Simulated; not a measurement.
# How long does HSE06 take for Si71N96?

The system is a supercell of composition Si71N96 with a charge of −1 per cell. A run at the HSE06 level (167 atoms, 1×1×1 shifted k mesh) took 4.4 min, on one NVIDIA GB300 GPU and 8 threads of an Arm Neoverse V2. Every run below took under five minutes.

Cell: 167 atoms, edges of 15.249, 15.249 and 8.731 Å, angles of 90°, 90° and 120°, 10.53 Å³ per atom. Single point with forces, populations and analysis of states, computed with an electronic-structure code. Settings: plane waves to 420 eV with PAW; a 1×1×1 shifted k mesh; spin-polarised; symmetry off. HSE06 took 4.4 min on one NVIDIA GB300 GPU and 8 threads of an Arm Neoverse V2. Result: gap 1.28 eV, largest force 0.981 eV/Å, net moment 3.00 μB.

The forces show that the atoms are well away from equilibrium.

Starting cell: 167 atoms, edges of 15.249, 15.249 and 8.731 Å, angles of 90°, 90° and 120°, 10.53 Å³ per atom. Its atoms' positions may differ from those above. Relaxation of the atoms, run with an electronic-structure code. Further output: populations. Settings: plane waves to 420 eV with PAW; a 1×1×1 shifted k mesh; spin-polarised; symmetry off. PBEsol took 40 s on one NVIDIA GB300 GPU and 8 threads of an Arm Neoverse V2. Result: gap 0.24 eV, net moment 3.00 μB.

The HSE06 run was launched with `dft run in.yaml --threads 8 --pin off --max-ram 118750MiB --runs-dir r --events-out ev --progress --plain --backend cuda --devices 0,`.

Each time is the wall time of a single run on a host shared with other jobs, which makes it rough. Other jobs may have used the GPU too. The program was a development build of December 2026, and later builds may differ in speed. With spin, its times can include a search for a lower state. Gaps lie between the cell's highest filled and lowest empty level on the k mesh. The 1×1×1 mesh is coarse, and a denser one would cost more. Results belong to these settings; their convergence is not shown here.
